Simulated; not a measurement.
# How long does HSE06 take for CsSnF3?

The system is a crystal of composition CsSnF3. A run at the HSE06 level (5 atoms, 4×4×4 k mesh) needed 39 s, on 4 threads of an Arm Neoverse V1. Every run below took under a minute.

Cell: 5 atoms, space group Pm-3m, edges of 4.734 Å, angles of 90°, 21.22 Å³ per atom. Single points with forces and stress, computed with an electronic-structure code. Settings: no spin polarisation.
- PBE (plane waves to 420 eV with PAW; 6×6×6 mesh; also bands on a path): 1.3 s on 4 threads of an Arm Neoverse V1; gap 1.53 eV, pressure 2.1 GPa
- r²SCAN (plane waves to 500 eV with PAW; 4×4×4 mesh): 3.3 s on 2 threads of an Arm Neoverse V1; gap 1.77 eV, pressure 0.1 GPa
- HSE06 (plane waves to 420 eV with PAW; 4×4×4 mesh; also bands on a path): 39 s on 4 threads of an Arm Neoverse V1; gap 2.33 eV, pressure 1.1 GPa

No ratio to PBE is drawn for r²SCAN or HSE06, since the runs differ in hardware or settings.

Starting cell: 5 atoms, space group Pm-3m, edges of 4.860 Å, angles of 90°, 22.96 Å³ per atom. Relaxation of cell and atoms, computed with an electronic-structure code. Further output: fields on a grid. Settings: plane waves to 500 eV with PAW; a 6×6×6 k mesh; no spin polarisation. r²SCAN took 53 s on 1 thread of an Intel Xeon Platinum 8259CL (Cascade Lake). Result: relaxed volume 21.21 Å³/atom, gap 1.77 eV.

The HSE06 run was launched with `dft run input.yaml --threads 4 --pin off --max-ram 4608MiB --backend cpu --events-out ev --progress --plain --runs-dir out`.

Times are wall-clock times, each measured once on a host shared with other jobs, which makes it rough. The program was a development build of December 2026, and later builds may differ in speed. Gaps are read on the k mesh, which can miss the band edges. Results belong to these settings; their convergence is not shown here.
